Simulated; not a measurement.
Timings for C9H10O: BLYP and PBE0-DH

C9H10O has 20 atoms, and is taken here with a charge of −1 and with spin multiplicity 2. A run at the PBE0-DH/aug-pcseg-2 level (690 basis functions) took 1.9 min, on one NVIDIA H100 GPU and 4 threads of an AMD EPYC 7R13 (Zen 3). Every run below took under five minutes.

Neighbour distances: C–O 1.38 to 1.67 Å, C–C 1.23 to 1.78 Å, C–H 0.90 to 1.25 Å. No bond of normal length joins C9H8O, H and H, which come within 1.34 Å. The geometry need not be a minimum. Single point with forces, run with an electronic-structure code. Settings: aug-pcseg-2 (690 functions); unrestricted. PBE0-DH (10 frozen orbitals) took 1.9 min on one NVIDIA H100 GPU and 4 threads of an AMD EPYC 7R13 (Zen 3). Result: energy −423.45098 hartree.

Another geometry was used too. Neighbour distances: C–O 1.29 to 1.30 Å, C–C 1.27 to 1.39 Å, C–H 1.00 to 1.02 Å. The geometry need not be a minimum. Single point, run with an electronic-structure code. Settings: cc-pVTZ-DK (440 functions); restricted open-shell. BLYP took 22 s on one NVIDIA H100 GPU and 4 threads of an AMD EPYC 7R13 (Zen 3). Result: energy −424.03222 hartree.

The PBE0-DH/aug-pcseg-2 run was launched with:
    dft run in.yaml --threads 4 --pin off --events-out ev --progress --plain --max-ram 66560MiB --backend cuda --devices 0, --max-vram 37GiB

Times are wall-clock times, each measured once on a host shared with other jobs, which makes it rough. Other jobs may have used the GPU too. The program was a development build of December 2026, and later builds may differ in speed. Unless noted, its times include a search for a lower state from other starts. The results hold for the settings shown, and need not be converged.
